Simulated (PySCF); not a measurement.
C8H10O at 2 levels of theory: results, times and hardware

C8H10O (SMILES COCc1ccccc1) has 19 atoms, and is taken here as neutral and with spin multiplicity 1. A run at the B3LYP/def2-SVP level (176 basis functions) needed 7.3 s in PySCF, on 1 thread of an AMD EPYC 9R45 (Zen 5).

Neighbour distances: C–O 1.40 to 1.41 Å, C–C 1.38 to 1.50 Å, C–H 1.08 to 1.10 Å. Single points, computed with PySCF 2.14.0 (with in-house routines). Settings: density fitting. Each one ran with 1 thread of an AMD EPYC 9R45 (Zen 5).

Method  Basis                     Energy (hartree)  HOMO–LUMO gap (eV)  Dipole (D)  Wall time  Notes
B97-D   pcseg-1 (176 functions)   −385.70743        4.68                1.23        6.3 s      continuum solvent, benzene
B3LYP   def2-SVP (176 functions)  −385.80142        6.58                1.29        7.3 s      continuum solvent, chloroform

No ratio is drawn from the two times, since the runs differ in settings.

Times are wall-clock times, each measured once on a shared host, where other jobs can slow it. The results hold for the settings shown, and need not be converged.
